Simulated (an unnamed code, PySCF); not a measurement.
# C6H6F3 at 4 levels of theory: results, times and hardware

C6H6F3 (SMILES FC(F)(F)[C+]1C=CCC1) has 15 atoms, and is taken here with a charge of +1 and with spin multiplicity 1. A run at the CCSD(T)/def2-SVP level (156 basis functions) took 76 s in the unnamed code, on 2 threads of an Intel Xeon Platinum 8488C (Sapphire Rapids).

Neighbour distances: C–F 1.33 Å, C–C 1.39 to 1.53 Å, C–H 1.09 to 1.11 Å. Single points, computed with the unnamed code. Each run used 2 threads of an Intel Xeon Platinum 8488C (Sapphire Rapids).
- MP2 (def2-TZVPP, 363 functions; 9 frozen orbitals): 18 s; energy −530.62024 hartree, correlation energy −1.66613 hartree
- CCSD(T) (def2-SVP, 156 functions; 9 frozen orbitals): 76 s; energy −529.73455 hartree, correlation energy −1.41079 hartree

No ratio is drawn from the two times, since the runs differ in settings.

Another geometry was used too. Neighbour distances: C–F 1.32 to 1.33 Å, C–C 1.38 to 1.52 Å, C–H 1.08 to 1.10 Å. NMR calculation with field gradients, computed with PySCF 2.14.0 (with in-house routines). Settings: pcSseg-1 (183 functions); density fitting; PBE0. Result: mean C shielding 38.6 ppm, mean H shielding 25.29 ppm, HOMO–LUMO gap 5.63 eV.

Neighbour distances: C–F 1.32 to 1.33 Å, C–C 1.38 to 1.52 Å, C–H 1.08 to 1.10 Å. Single point, computed with the unnamed code. Settings: def2-SVP (156 functions); no search from other starts. r²SCAN-D4 took 2.7 s on 2 threads of an Intel Xeon Platinum 8488C (Sapphire Rapids). Result: energy −530.81117 hartree.

The CCSD(T)/def2-SVP run was launched with `dft run input.yaml --threads 2 --pin off --max-ram 5220MiB --events-out events.jsonl --progress --plain --runs-dir runs`.

Each time is the wall time of a single run on a host shared with other jobs, which makes it rough. The unnamed code was a development build of December 2026, and later builds may differ in speed. Unless noted, its times include a search for a lower state from other starts. Results belong to these settings; their convergence is not shown here.
